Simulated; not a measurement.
# CHBClIn2 at 2 levels of theory: results, times and hardware

CHBClIn2 (SMILES [In][C]1B[Cl]->[In]1) has 6 atoms, and is taken here as neutral and with spin multiplicity 2. A run at the r²SCAN-D4/def2-SVP level (103 basis functions) needed 5.7 s, on 2 threads of an Arm Neoverse V1.

Neighbour distances include: In–Cl 2.69 Å, In–C 2.24 to 2.36 Å, B–Cl 1.86 Å, B–C 1.46 Å. Single points, computed with an electronic-structure code. Settings: unrestricted. Each one ran with 2 threads of an Arm Neoverse V1.

| Method | Basis | Energy (hartree) | Wall time | Notes |
| --- | --- | --- | --- | --- |
| r²SCAN-D4 | def2-SVP (103 functions) | −903.90995 | 5.7 s | no search from other starts; core potential |
| HF | STO-3G (74 functions) | −11882.63492 | 10 s |  |

No cost ratio is given, since the runs differ in settings. ⟨S²⟩ of the unrestricted determinant reaches 1.06, against 0.75 for a pure spin state.

The r²SCAN-D4/def2-SVP run was launched with `dft run input.yaml --threads 2 --pin off --max-ram 4350MiB --events-out events.jsonl --progress --plain --runs-dir runs`.

Each time is the wall time of a single run on a host shared with other jobs, which makes it rough. The times of the program are those of a development build of December 2026. Unless noted, its times include a search for a lower state from other starts. The results hold for the settings shown, and need not be converged.
